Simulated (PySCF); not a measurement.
# RuNCl4 at 6 levels of theory: results, times and hardware

RuNCl4 (SMILES [N]#[Ru-]([Cl])([Cl])([Cl])[Cl]) has 6 atoms, and is taken here with a charge of −1 and with spin multiplicity 1. A run at the CCSD(T)/def2-SVP level (117 basis functions) took 5.8 min in PySCF, on 1 thread of an Intel Xeon at 2.5 GHz (Skylake/Cascade Lake). Every run below took under ten minutes.

Neighbour distances: Ru–Cl 2.29 Å, Ru–N 1.64 Å. Single points, run with PySCF 2.14.0. Hardware for each run: 1 thread of an Intel Xeon at 2.5 GHz (Skylake/Cascade Lake).

| Method | Basis | Energy (hartree) | Correlation energy (hartree) | HOMO–LUMO gap (eV) | Wall time | Notes |
| --- | --- | --- | --- | --- | --- | --- |
| PBE | def2-SVPD (162 functions) | −1989.33025 | – | 1.84 | 4.1 min | core potential; also forces |
| HF | def2-SVP (117 functions) | −1985.99200 | – | 10.65 | 48 s | core potential; also forces |
| PBE0 | def2-SVP (117 functions) | −1989.35523 | – | 4.21 | 1.8 min | core potential; also forces |
| ωB97X | def2-SVPD (162 functions) | −1990.03496 | – | 8.57 | 7.0 min | core potential; also forces |
| MP2 | 3-21G (97 functions) | −6304.70370 | −0.71121 | – | 54 s | 35 frozen orbitals; also forces |
| CCSD(T) | def2-SVP (117 functions) | −1987.26814 | −1.27614 | – | 5.8 min | 21 frozen orbitals; core potential |

With matching settings and hardware, ωB97X/def2-SVPD took about 1.7 times as long as PBE/def2-SVPD. No ratio to PBE/def2-SVPD is drawn for PBE0/def2-SVP, MP2/3-21G or CCSD(T)/def2-SVP, since the runs differ in settings.

The CCSD(T)/def2-SVP run was launched with `OMP_NUM_THREADS=1 python job.py`.

Times are wall-clock times, each measured once on a host shared with other jobs, which makes it rough. The results hold for the settings shown, and need not be converged.
